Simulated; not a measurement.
# C4H10P2 at 2 levels of theory: results, times and hardware

C4H10P2 (SMILES CC(C)C=PP) has 16 atoms, and is taken here as neutral and with spin multiplicity 1. A run at the r²SCAN-D4/def2-SVP level (142 basis functions) needed 2.1 s, on 4 threads of an Arm Neoverse V1. Every run below took under ten seconds.

Neighbour distances include: P–P 2.18 Å, C–P 1.67 Å, C–C 1.50 to 1.53 Å, P–H 1.40 Å. Single points, run with an electronic-structure code. Each run used 4 threads of an Arm Neoverse V1.

| Method | Basis | Energy (hartree) | Wall time | Notes |
| --- | --- | --- | --- | --- |
| r²SCAN-D4 | def2-SVP (142 functions) | −840.63783 | 2.1 s | no search from other starts |
| HF | STO-3G (48 functions) | −829.22747 | 0.20 s |  |

No cost ratio is given, since the runs differ in settings.

The r²SCAN-D4/def2-SVP run was launched with `dft run input.yaml --threads 4 --pin off --max-ram 7830MiB --events-out events.jsonl --progress --plain --runs-dir runs`.

Times are wall-clock times, each measured once on a host shared with other jobs, which makes it rough. The program was a development build of December 2026, and later builds may differ in speed. Unless noted, its times include a search for a lower state from other starts. The results hold for the settings shown, and need not be converged.
